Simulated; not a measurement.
Cu5: results and run times by method

Cu5 has 5 atoms, and is taken here with a charge of +1 and with spin multiplicity 1. A run at the PBE0-D4/def2-TZVP level (225 basis functions) took 9.5 s, on 4 threads of an Arm Neoverse V2.

Neighbour distances: Cu–Cu 2.32 to 2.38 Å. Single points, run with an electronic-structure code. Settings: def2-TZVP (225 functions); no search from other starts. Each one ran with 4 threads of an Arm Neoverse V2.

Method     Energy (hartree)  HOMO–LUMO gap (eV)  Wall time  Notes
PBE-D4     −8201.28699       0.94                5.0 s      started from an earlier run
r²SCAN-D4  −8202.41222       1.12                12 s       started from an earlier run
PBE0-D4    −8201.24506       2.39                9.5 s

No ratio to PBE-D4 is drawn for r²SCAN-D4 or PBE0-D4, because of different settings or a start from an earlier run.

The PBE0-D4 run was launched with:
    dft run in.yaml --threads 4 --pin off --events-out ev --progress --plain --max-ram 4787MiB

Times are wall-clock times, each measured once on a host shared with other jobs, which makes it rough. The program was a development build of December 2026, and later builds may differ in speed. Results belong to these settings; their convergence is not shown here.
